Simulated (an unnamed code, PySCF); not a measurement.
# C4H10O2 at 5 levels of theory: results, times and hardware

C4H10O2 (SMILES COC(C)CO) has 16 atoms, and is taken here as neutral and with spin multiplicity 1. A run at the CCSD(T)/def2-SVP level (134 basis functions) finished in 68 s in the unnamed code, on 2 threads of an Intel Xeon at 2.5 GHz (Skylake/Cascade Lake).

Neighbour distances: C–O 1.40 to 1.42 Å, C–C 1.53 to 1.54 Å, O–H 0.97 Å, C–H 1.09 to 1.10 Å. TDDFT calculations with polarisability, run with PySCF 2.14.0 (with in-house routines). Settings: def2-SVPD (206 functions); density fitting. Each one ran with 1 thread of an Arm Neoverse V1.

| Method | Lowest singlet excitation (eV) | HOMO–LUMO gap (eV) | Notes |
| --- | --- | --- | --- |
| PBE | 6.06 | 6.03 | 6 singlets; Tamm–Dancoff |
| PBE0 | 7.16 | 8.33 | 6 singlets; Tamm–Dancoff; also fields on a grid |

Another geometry was used too. Neighbour distances: C–O 1.40 to 1.42 Å, C–C 1.51 to 1.53 Å, O–H 0.97 Å, C–H 1.10 to 1.11 Å. Single points, run with the unnamed code. Each one ran with 2 threads of an Intel Xeon at 2.5 GHz (Skylake/Cascade Lake).

| Method | Basis | Energy (hartree) | Correlation energy (hartree) | Wall time | Notes |
| --- | --- | --- | --- | --- | --- |
| MP2 | def2-TZVPP (326 functions) | −308.30122 | −1.17935 | 32 s | 6 frozen orbitals |
| CCSD(T) | def2-SVP (134 functions) | −307.80276 | −1.03623 | 68 s | 6 frozen orbitals |

No ratio is drawn from the two times, since the runs differ in settings.

Neighbour distances: C–O 1.40 to 1.42 Å, C–C 1.53 to 1.54 Å, O–H 0.97 Å, C–H 1.09 to 1.10 Å. Single point, run with the unnamed code. Settings: def2-SVP (134 functions); no search from other starts. r²SCAN-D4 took 1.9 s on 2 threads of an Intel Xeon Platinum 8488C (Sapphire Rapids). Result: energy −308.46388 hartree, HOMO–LUMO gap 7.45 eV.

The CCSD(T)/def2-SVP run was launched with `dft run input.yaml --threads 2 --pin off --max-ram 5220MiB --events-out events.jsonl --progress --plain --runs-dir runs`.

Times are wall-clock times, each measured once on a shared host, where other jobs can slow it. The times of the unnamed code are those of a development build of December 2026. Unless noted, its times include a search for a lower state from other starts. Results belong to these settings; their convergence is not shown here.
